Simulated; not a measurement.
BSiPF3: results and run times by method

BSiPF3 (SMILES FB1[P][Si]1(F)F) has 6 atoms, and is taken here as neutral and with spin multiplicity 2. A run at the MP2/def2-TZVPP level (208 basis functions) took 28 s, on 2 threads of an Arm Neoverse V2.

Neighbour distances include: Si–P 2.16 Å, Si–F 1.63 Å, B–P 1.82 Å, B–Si 2.04 Å. Single points, computed with an electronic-structure code. Settings: unrestricted. Hardware for each run: 2 threads of an Arm Neoverse V2.

Method   Basis                       Energy (hartree)  Correlation energy (hartree)  Dipole (D)  Wall time  Notes
PBE0     def2-TZVPD (243 functions)  −954.96425        –                             1.06        20 s       also forces
MP2      def2-TZVPP (208 functions)  −954.05264        −1.08139                      –           28 s       14 frozen orbitals
CCSD(T)  def2-SVP (92 functions)     −953.19578        −0.87146                      –           13 s       14 frozen orbitals

No ratio to PBE0/def2-TZVPD is drawn for MP2/def2-TZVPP or CCSD(T)/def2-SVP, since the runs differ in settings.

Another geometry was used too. Neighbour distances include: Si–P 2.23 Å, Si–F 1.61 Å, B–P 1.78 Å, B–Si 1.96 Å. Single point, run with an electronic-structure code. Settings: def2-SVP (92 functions); unrestricted; no search from other starts. r²SCAN-D4 took 3.9 s on 2 threads of an Arm Neoverse V2. Result: energy −954.70760 hartree.

The MP2/def2-TZVPP run was launched with:
    dft run input.yaml --threads 2 --pin off --max-ram 4350MiB --events-out events.jsonl --progress --plain --runs-dir runs

Times are wall-clock times, each measured once on a host shared with other jobs, which makes it rough. The times of the program are those of a development build of December 2026. Unless noted, its times include a search for a lower state from other starts. The results hold for the settings shown, and need not be converged.
